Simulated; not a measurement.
# WSi31: results and run times by method

The system is a supercell of composition WSi31. A run at the HSE06 level (32 atoms, 1×1×1 shifted k mesh) took 63 s, on 8 threads of an Arm Neoverse V1, building on an earlier run. Every run below took under five minutes.

Cell: 32 atoms, edges of 9.474 Å, angles of 109.5°, 20.46 Å³ per atom. Single points with forces, run with an electronic-structure code. Settings: a 1×1×1 shifted k mesh; spin-polarised; total moment held. Each one ran with 8 threads of an Arm Neoverse V1.
- LDA (plane waves to 420 eV with PAW (an earlier set)): 6.8 s; gap 0.55 eV, largest force 0.261 eV/Å, net moment 2.00 μB
- PBE (plane waves to 550 eV with PAW (an earlier set)): 10 s; gap 0.84 eV, largest force 0.018 eV/Å, net moment 2.00 μB
- r²SCAN (plane waves to 500 eV with PAW (an earlier set)): 16 s; gap 1.33 eV, largest force 0.079 eV/Å, net moment 2.00 μB
- HSE06 (plane waves to 420 eV with PAW (an earlier set); started from an earlier run; also populations, field gradients and analysis of states): 63 s; largest force 0.127 eV/Å

No ratio to PBE is drawn for r²SCAN or HSE06, since the runs differ in settings. At one k point in this cell, the results of HSE06 may be off.

The HSE06 run was launched with `dft run input.yaml --threads 8 --pin off --max-ram 19783MiB --backend cpu --events-out ev --progress --plain --runs-dir out`.

Times are wall-clock times, each measured once on a host shared with other jobs, which makes it rough. The times of the program are those of a development build of December 2026. With spin, its times can include a search for a lower state. Gaps lie between the cell's highest filled and lowest empty level on the k mesh. The 1×1×1 mesh is coarse, and a denser one would cost more. Results belong to these settings; their convergence is not shown here.
